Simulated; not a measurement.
# The cost of calculations on BClF3

BClF3 (SMILES FB(F)F.[Cl-]) has 5 atoms, and is taken here with a charge of −1 and with spin multiplicity 1. A run at the CCSD(T)/def2-TZVPPD level (208 basis functions) needed 14 s, on 4 threads of an Intel Xeon 6975P-C (Granite Rapids). Every run below took under a minute.

Neighbour distances: B–F 1.38 Å. No bond of normal length joins Cl and BF3, which come within 2.92 Å. Single points, computed with an electronic-structure code. Settings: def2-TZVPPD (208 functions). Each one ran with 4 threads of an Intel Xeon 6975P-C (Granite Rapids).

| Method | Energy (hartree) | Correlation energy (hartree) | HOMO–LUMO gap (eV) | Wall time | Notes |
| --- | --- | --- | --- | --- | --- |
| PBE-D4 | −784.49305 | – | – | 0.65 s |  |
| r²SCAN-D4 | −784.83113 | – | – | 1.2 s |  |
| B3LYP-D4 | −785.02599 | – | – | 1.2 s |  |
| PBE0-D4 | −784.52532 | – | 5.51 | 1.0 s |  |
| ωB97M-V | −784.89943 | – | – | 2.3 s |  |
| CCSD(T) | −784.00341 | −1.10680 | – | 14 s | 9 frozen orbitals |

At the same numerical settings on the same kind of machine, ωB97M-V took about 1.8 times as long as r²SCAN-D4, and CCSD(T) about 11 times.

The CCSD(T) run was launched with `dft run in.yaml --threads 4 --pin off --events-out ev --progress --plain --max-ram 9574MiB`.

Each time is the wall time of a single run on a shared host, where other jobs can slow it. The times of the program are those of a development build of December 2026. Unless noted, its times include a search for a lower state from other starts. Results belong to these settings; their convergence is not shown here.
